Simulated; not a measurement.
# What PBE and r²SCAN cost for NaO4Cl

The system is a periodic cell of composition NaO4Cl. A run at the r²SCAN level (12 atoms, 6×6×6 k mesh) needed 42 s, on 1 thread of an Arm Neoverse V2.

Starting cell: 12 atoms, edges of 6.137 Å, angles of 105.3°, 104.4° and 119.2°, 14.50 Å³ per atom. Relaxation of cell and atoms, computed with an electronic-structure code. Settings: plane waves to 420 eV with PAW; a 6×6×6 k mesh; no spin polarisation. PBE took 76 s on 1 thread of an Arm Neoverse V2. Result: relaxed volume 14.42 Å³/atom, gap 5.21 eV.

Another cell: 12 atoms, edges of 6.127 Å, angles of 105.1°, 104.4° and 119.4°, 14.42 Å³ per atom. Single point with forces and stress, run with an electronic-structure code. Settings: plane waves to 500 eV with PAW; a 6×6×6 k mesh; no spin polarisation. r²SCAN took 42 s on 1 thread of an Arm Neoverse V2. Result: gap 5.95 eV, pressure −4.4 GPa, largest force 0.746 eV/Å.

The forces show that the atoms are well away from equilibrium.

The r²SCAN run was launched with `dft run input.yaml --threads 1 --pin off --max-ram 2560MiB --backend cpu --events-out ev --progress --plain --runs-dir out`.

Each time is the wall time of a single run on a shared host, where other jobs can slow it. The times of the program are those of a development build of December 2026. Gaps are read on the k mesh, which can miss the band edges. Results belong to these settings; their convergence is not shown here.
